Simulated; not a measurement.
# How long does CCSD(T) take for InSiPO?

InSiPO has 4 atoms, and is taken here as neutral and with spin multiplicity 1. A run at the CCSD(T)/def2-TZVPP level (165 basis functions) took 2.9 min, on 1 thread of an AMD EPYC (Zen 3). Every run below took under five minutes.

Neighbour distances include: In–P 2.64 Å, In–O 2.29 Å, Si–P 2.15 Å, P–O 1.92 Å. Single points, run with an electronic-structure code. Hardware for each run: 1 thread of an AMD EPYC (Zen 3).

| Method | Basis | Energy (hartree) | HOMO–LUMO gap (eV) | Wall time | Notes |
| --- | --- | --- | --- | --- | --- |
| r²SCAN-D4 | def2-SVP (76 functions) | −895.93851 | 2.15 | 5.1 s | no search from other starts; core potential |
| HF | STO-3G (50 functions) | −6379.16237 | – | 3.3 s |  |

No cost ratio is given, since the runs differ in settings.

Another geometry was used too. Neighbour distances include: In–P 2.70 Å, In–O 2.34 Å, Si–P 2.17 Å, P–O 1.98 Å. Single point, computed with an electronic-structure code. Settings: def2-TZVPP (165 functions); core potential. CCSD(T) (15 frozen orbitals) took 2.9 min on 1 thread of an AMD EPYC (Zen 3). Result: energy −894.59594 hartree, correlation energy −0.79960 hartree.

The CCSD(T)/def2-TZVPP run was launched with `dft run input.yaml --threads 1 --pin off --max-ram 2610MiB --events-out events.jsonl --progress --plain --runs-dir runs`.

Times are wall-clock times, each measured once on a host shared with other jobs, which makes it rough. The program was a development build of December 2026, and later builds may differ in speed. Unless noted, its times include a search for a lower state from other starts. Results belong to these settings; their convergence is not shown here.
